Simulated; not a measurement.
Timings for Sr3Ti2O3: PBE and r²SCAN

The system is a crystal of composition Sr3Ti2O3. A run at the r²SCAN level (8 atoms, 6×6×6 k mesh) needed 4.6 min, on 1 thread of an Arm Neoverse V1. Every run below took under ten minutes.

Cell: 8 atoms, space group P-62m, edges of 6.676, 6.676 and 5.191 Å, angles of 90°, 90° and 120°, 25.04 Å³ per atom. Single points with forces, stress and populations, computed with an electronic-structure code. Settings: a 6×6×6 k mesh; spin-polarised. Each run used 1 thread of an Arm Neoverse V1.

Method  Basis        Gap (eV)  Pressure (GPa)  Largest force (eV/Å)  Net moment (μB)  Wall time  Notes
PBE     PAW, 420 eV  none      0.0             0.001                 2.01             7.2 min    started from an earlier run; also bands on a path, DOS, Bader charges and fields on a grid
r²SCAN  PAW, 500 eV  none      −0.6            0.051                 1.87             4.6 min

No ratio is drawn from the two times, since the runs differ in settings.

The r²SCAN run was launched with:
    dft run input.yaml --threads 1 --pin off --max-ram 2560MiB --backend cpu --events-out ev --progress --plain --runs-dir out

Times are wall-clock times, each measured once on a shared host, where other jobs can slow it. The program was a development build of December 2026, and later builds may differ in speed. With spin, its times can include a search for a lower state. Some runs may not have reached the lowest state. The results hold for the settings shown, and need not be converged.
